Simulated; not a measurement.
# Timings for Si2NH7S: HF and r²SCAN

Si2NH7S has 11 atoms, and is taken here as neutral and with spin multiplicity 1. A run at the r²SCAN-D4/def2-SVP level (103 basis functions) needed 2.2 s, on 2 threads of an Intel Xeon Platinum 8488C (Sapphire Rapids).

Neighbour distances include: Si–S 2.52 to 2.53 Å, N–S 1.80 Å, Si–N 1.79 Å, Si–H 1.45 to 1.48 Å. Single points, run with an electronic-structure code. Each one ran with 2 threads of an Intel Xeon Platinum 8488C (Sapphire Rapids).
- r²SCAN-D4 (def2-SVP, 103 functions; no search from other starts): 2.2 s; energy −1035.63578 hartree, HOMO–LUMO gap 3.87 eV
- HF (STO-3G, 39 functions): 0.22 s; energy −1022.12954 hartree

No cost ratio is given, since the runs differ in settings.

The r²SCAN-D4/def2-SVP run was launched with `dft run input.yaml --threads 2 --pin off --max-ram 4350MiB --events-out events.jsonl --progress --plain --runs-dir runs`.

Each time is the wall time of a single run on a host shared with other jobs, which makes it rough. The program was a development build of December 2026, and later builds may differ in speed. Unless noted, its times include a search for a lower state from other starts. Results belong to these settings; their convergence is not shown here.
